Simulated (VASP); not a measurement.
# How long does HSE06 take for Al48N48?

The system is a disordered cell of composition Al48N48. A run at the HSE06 level (96 atoms, 1×1×1 k mesh) finished in 13 min in VASP, on one NVIDIA H100 GPU and 4 MPI ranks on an AMD EPYC 7R13 (Zen 3).

Cell: 96 atoms, edges of 9.715, 11.218 and 10.366 Å, angles of 90°, 11.77 Å³ per atom. Single points with forces and stress, computed with VASP 6.6.1. Settings: plane waves to 520 eV with PAW (Al, N); a 1×1×1 k mesh; no spin polarisation.

| Method | Gap (eV) | Pressure (GPa) | Largest force (eV/Å) | Wall time | Hardware | Notes |
| --- | --- | --- | --- | --- | --- | --- |
| PBEsol | 3.03 | −14.8 | 0.011 | 5.9 min | 1 MPI rank, virtual AMD Turin |  |
| HSE06 | 4.37 | −17.0 | 0.133 | 13 min | 1 × NVIDIA H100 + 4 MPI ranks, AMD EPYC 7R13 (Zen 3) | PRECFOCK = Fast |

No cost ratio is given, since the runs differ in hardware and settings. From PBEsol to HSE06 the gap goes from 3.03 to 4.37 eV. The time of HSE06 includes a first step with PBE, which took 3.5 min. A busy host probably lengthened the runs of PBEsol and HSE06.

Each step of the HSE06 run was launched with `mpirun -np 4 vasp_gam > vasp.out`.

Each time is the wall time of a single run on a host shared with other jobs, which makes it rough. Other jobs may have used the GPU too. Gaps lie between the cell's highest filled and lowest empty level on the k mesh. The results hold for the settings shown, and need not be converged.
